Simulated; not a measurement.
# CuAlGeH3F at 2 levels of theory: results, times and hardware

CuAlGeH3F has 7 atoms, and is taken here as neutral and with spin multiplicity 1. A run at the r²SCAN-D4/def2-SVP level (110 basis functions) finished in 1.9 s, on 2 threads of an Intel Xeon Platinum 8488C (Sapphire Rapids).

Neighbour distances include: Cu–Ge 2.49 Å, Al–Ge 2.55 Å, Cu–Al 2.48 Å, Al–F 1.67 Å. Single points, computed with an electronic-structure code. Hardware for each run: 2 threads of an Intel Xeon Platinum 8488C (Sapphire Rapids).
- r²SCAN-D4 (def2-SVP, 110 functions; no search from other starts): 1.9 s; energy −4060.88345 hartree, HOMO–LUMO gap 2.01 eV
- HF (STO-3G, 53 functions): 3.9 s; energy −4010.83318 hartree

No cost ratio is given, since the runs differ in settings.

The r²SCAN-D4/def2-SVP run was launched with `dft run input.yaml --threads 2 --pin off --max-ram 4350MiB --events-out events.jsonl --progress --plain --runs-dir runs`.

Each time is the wall time of a single run on a shared host, where other jobs can slow it. The program was a development build of December 2026, and later builds may differ in speed. Unless noted, its times include a search for a lower state from other starts. Results belong to these settings; their convergence is not shown here.
